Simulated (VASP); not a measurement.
# What PBE and r²SCAN cost for Ga2N2

The system is a slab of composition Ga2N2. A run at the r²SCAN level (4 atoms, 6×3×1 k mesh) needed 8.2 min in VASP, with 1 MPI rank on an Intel Xeon (Emerald Rapids).

Cell: 4 atoms, edges of 3.207, 3.207 and 17.500 Å, angles of 90°, 90° and 120°. Single points with forces and stress, run with VASP 6.6.1. Settings: plane waves to 520 eV with PAW (Ga_d, N); a 9×9×1 k mesh; no spin polarisation. Each run used 1 MPI rank on an AMD EPYC (Zen 5).

| Method | Gap (eV) | Largest force (eV/Å) | Wall time | Notes |
| --- | --- | --- | --- | --- |
| PBE-D3(BJ) | 1.71 | 0.001 | 62 s |  |
| RPBE-D3(BJ) | 1.77 | 0.491 | 65 s | also fields on a grid |

No cost ratio is given, since the runs differ in settings.

Another structure of this composition: 4 atoms, edges of 3.219, 5.734 and 11.014 Å, angles of 90°, 90° and 76.8°. Single point with forces and stress, computed with VASP 6.6.1. Settings: plane waves to 580 eV with PAW (Ga_d, N); a 6×3×1 k mesh; no spin polarisation. r²SCAN took 8.2 min with 1 MPI rank on an Intel Xeon (Emerald Rapids). Result: gap 0.15 eV, largest force 3.311 eV/Å.

The forces show that the atoms are well away from equilibrium. The time of r²SCAN includes a first step with PBE, which took 2.5 min.

Each step of the r²SCAN run was launched with `mpirun -np 1 vasp_std > vasp.out`.

Times are wall-clock times, each measured once on a shared host, where other jobs can slow it. Gaps lie between the cell's highest filled and lowest empty level on the k mesh. Results belong to these settings; their convergence is not shown here.
